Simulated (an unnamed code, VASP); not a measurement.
# K3GaCl6 at 2 levels of theory: results, times and hardware

The system is a crystal of composition K3GaCl6. A run at the HSE06 level (10 atoms, 2×2×2 k mesh) took 7.0 min in VASP, with 1 MPI rank on an Intel Xeon Platinum 8488C (Sapphire Rapids).

Cell: 10 atoms, space group Fm-3m, edges of 7.553 Å, angles of 60°, 30.47 Å³ per atom. Single point with forces and stress, computed with the unnamed code. Settings: plane waves to 420 eV with PAW; a 4×4×4 k mesh; no spin polarisation; PBE. Result: gap 3.33 eV, pressure 0.1 GPa.

Another cell: 10 atoms, space group Fm-3m, edges of 6.934 Å, angles of 60°, 23.57 Å³ per atom. Single point with forces and stress, computed with VASP 6.6.1. Settings: plane waves to 400 eV with PAW (Cl, Ga_d, K_sv); a 2×2×2 k mesh; no spin polarisation. HSE06 (PRECFOCK = Fast) took 7.0 min with 1 MPI rank on an Intel Xeon Platinum 8488C (Sapphire Rapids). Result: gap 6.27 eV, pressure 18.9 GPa, largest force 5.867 eV/Å.

The forces show that the atoms are well away from equilibrium. The time of HSE06 includes a first step with PBE, which took 30 s. A busy host probably lengthened the run of HSE06.

Each step of the HSE06 run was launched with `mpirun -np 1 vasp_std > vasp.out`.

Times are wall-clock times, each measured once on a shared host, where other jobs can slow it. The unnamed code was a development build of December 2026. Gaps are read on the k mesh, which can miss the band edges. Results belong to these settings; their convergence is not shown here.
